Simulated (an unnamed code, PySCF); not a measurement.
# CHClO: results and run times by method

CHClO has 4 atoms, and is taken here with a charge of +1 and with spin multiplicity 2. A run at the full CI/STO-3G level (20 basis functions) needed 9.3 s in the unnamed code, on 1 thread of an Arm Neoverse V2.

Neighbour distances: C–Cl 1.74 Å, C–O 1.18 Å, C–H 1.10 Å. Single points, run with the unnamed code. Settings: STO-3G (20 functions); unrestricted. Each run used 1 thread of an Arm Neoverse V2.

| Method | Energy (hartree) | Correlation energy (hartree) | Wall time | Notes |
| --- | --- | --- | --- | --- |
| BLYP | −567.11872 | – | 2.0 s |  |
| PBE | −566.88484 | – | 1.9 s |  |
| r²SCAN | −567.15841 | – | 5.1 s |  |
| HF | −566.05433 | – | 0.20 s |  |
| HSE06 | −566.94899 | – | 2.4 s |  |
| PBE0 | −566.96105 | – | 2.0 s |  |
| ωB97M-V | −567.25338 | – | 23 s |  |
| B2PLYP | −566.89557 | – | 2.0 s | 7 frozen orbitals |
| MP2 | −566.15827 | −0.10393 | 0.28 s | 7 frozen orbitals |
| RPA@PBE | −566.26395 | −0.25732 | 3.3 s | 7 frozen orbitals |
| CCSD(T) | −566.19341 | −0.13908 | 0.42 s | 7 frozen orbitals |
| CCSDT | −566.19437 | −0.14004 | 0.97 s | 7 frozen orbitals |
| CCSDT(Q) | −566.19479 | −0.14046 | 1.3 s | 7 frozen orbitals |
| CCSDTQ | −566.19478 | −0.14045 | 69 s | 7 frozen orbitals |
| full CI | −566.19481 | – | 9.3 s | 7 frozen orbitals |

No ratio to PBE is drawn for the higher levels, because of different settings or searches for a lower state. CCSDTQ lies 1.37 millihartree below CCSD(T).

The geometry is the same as above. Single points, computed with PySCF 2.14.0. Settings: STO-3G (20 functions); unrestricted. Each run used 1 thread of an Arm Neoverse V1.

| Method | Energy (hartree) | Correlation energy (hartree) | Notes |
| --- | --- | --- | --- |
| PBE | −566.88484 | – |  |
| r²SCAN | −567.15839 | – |  |
| B3LYP | −567.18902 | – |  |
| B2PLYP | −566.89557 | – | 7 frozen orbitals |
| MP2 | −566.15827 | −0.10393 | 7 frozen orbitals |
| CISD | −566.18142 | −0.12709 | 7 frozen orbitals |
| CCSD(T) | −566.19341 | −0.13908 | 7 frozen orbitals |
| CCSDT | −566.19437 | −0.14004 | 7 frozen orbitals |

CCSDT lies 0.96 millihartree below CCSD(T).

The full CI run was launched with `dft run input.yaml --threads 1 --pin off --max-ram 2610MiB --events-out events.jsonl --progress --plain --runs-dir runs`.

Times are wall-clock times, each measured once on a host shared with other jobs, which makes it rough. The unnamed code was a development build of December 2026, and later builds may differ in speed. Unless noted, its times include a search for a lower state from other starts. The results hold for the settings shown, and need not be converged.
